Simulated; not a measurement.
C4H3FS2 at 3 levels of theory: results, times and hardware

C4H3FS2 (SMILES Fc1ccsc1S) has 10 atoms, and is taken here as neutral and with spin multiplicity 1. A run at the CCSD(T)/def2-SVP level (121 basis functions) needed 16 s, on 2 threads of an Intel Xeon at 2.7 GHz. Every run below took under a minute.

Neighbour distances include: C–S 1.73 to 1.76 Å, C–F 1.33 Å, C–C 1.37 to 1.42 Å, S–H 1.36 Å. Single points, computed with an electronic-structure code. Hardware for each run: 2 threads of an Intel Xeon at 2.7 GHz.

Method   Basis                       Energy (hartree)  Correlation energy (hartree)  Wall time  Notes
MP2      def2-TZVPP (281 functions)  −1049.02997       −1.22326                      11 s       15 frozen orbitals
CCSD(T)  def2-SVP (121 functions)    −1048.27434       −1.04408                      16 s       15 frozen orbitals

No ratio is drawn from the two times, since the runs differ in settings.

Another geometry was used too. Neighbour distances include: C–S 1.72 to 1.76 Å, C–F 1.34 Å, C–C 1.36 to 1.41 Å, S–H 1.33 Å. Single point, computed with an electronic-structure code. Settings: def2-SVP (121 functions); no search from other starts. r²SCAN-D4 took 2.0 s on 2 threads of an Intel Xeon at 2.7 GHz. Result: energy −1049.80835 hartree, HOMO–LUMO gap 4.05 eV.

The CCSD(T)/def2-SVP run was launched with:
    dft run input.yaml --threads 2 --pin off --max-ram 5220MiB --events-out events.jsonl --progress --plain --runs-dir runs

Each time is the wall time of a single run on a host shared with other jobs, which makes it rough. The program was a development build of December 2026, and later builds may differ in speed. Unless noted, its times include a search for a lower state from other starts. The results hold for the settings shown, and need not be converged.
